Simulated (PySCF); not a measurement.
# CH2LiO2 at 3 levels of theory: results, times and hardware

CH2LiO2 has 6 atoms, and is taken here with a charge of +1 and with spin multiplicity 1. A run at the PBE0-D3(BJ)/def2-TZVP level (119 basis functions) took 1.6 s in PySCF, on 1 thread of an Arm Neoverse V1. Every run below took under ten seconds.

Neighbour distances: C–O 1.17 to 1.40 Å, Li–O 1.86 Å, O–H 0.98 Å, C–H 1.11 Å. Single points, run with PySCF 2.14.0 (with in-house routines). Settings: def2-TZVP (119 functions); density fitting. Each run used 1 thread of an Arm Neoverse V1.

| Method | Energy (hartree) | HOMO–LUMO gap (eV) | Wall time |
| --- | --- | --- | --- |
| TPSS-D3(BJ) | −197.19253 | 5.86 | 6.8 s |
| PBE0-D3(BJ) | −196.93816 | 7.92 | 1.6 s |
| TPSSh-D3(BJ) | −197.16765 | 6.75 | 4.6 s |

At the same numerical settings on the same kind of machine, TPSSh-D3(BJ) took about 0.68 times as long as TPSS-D3(BJ). A ratio under one can come from fewer iterations or a quieter host. No ratio to TPSS-D3(BJ) is drawn for PBE0-D3(BJ), since the runs differ in settings.

Times are wall-clock times, each measured once on a shared host, where other jobs can slow it. Results belong to these settings; their convergence is not shown here.
